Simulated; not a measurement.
# The cost of calculations on Zn2S2

Zn2S2 has 4 atoms, and is taken here as neutral and with spin multiplicity 3, which need not be its ground state. A run at the PBE0-D4/def2-TZVP level (170 basis functions) took 7.5 s, on 4 threads of an Arm Neoverse V2. Every run below took under a minute.

Neighbour distances: Zn–Zn 2.42 Å, Zn–S 2.24 Å. Single points, computed with an electronic-structure code. Settings: def2-TZVP (170 functions); unrestricted; no search from other starts. Hardware for each run: 4 threads of an Arm Neoverse V2.

| Method | Energy (hartree) | Wall time | Notes |
| --- | --- | --- | --- |
| PBE-D4 | −4354.35163 | 3.2 s | started from an earlier run |
| r²SCAN-D4 | −4355.13750 | 10 s | started from an earlier run |
| PBE0-D4 | −4354.43578 | 7.5 s |  |

No ratio to PBE-D4 is drawn for r²SCAN-D4 or PBE0-D4, because of different settings or a start from an earlier run.

The PBE0-D4 run was launched with `dft run in.yaml --threads 4 --pin off --events-out ev --progress --plain --max-ram 3916MiB`.

Times are wall-clock times, each measured once on a shared host, where other jobs can slow it. The program was a development build of December 2026, and later builds may differ in speed. The results hold for the settings shown, and need not be converged.
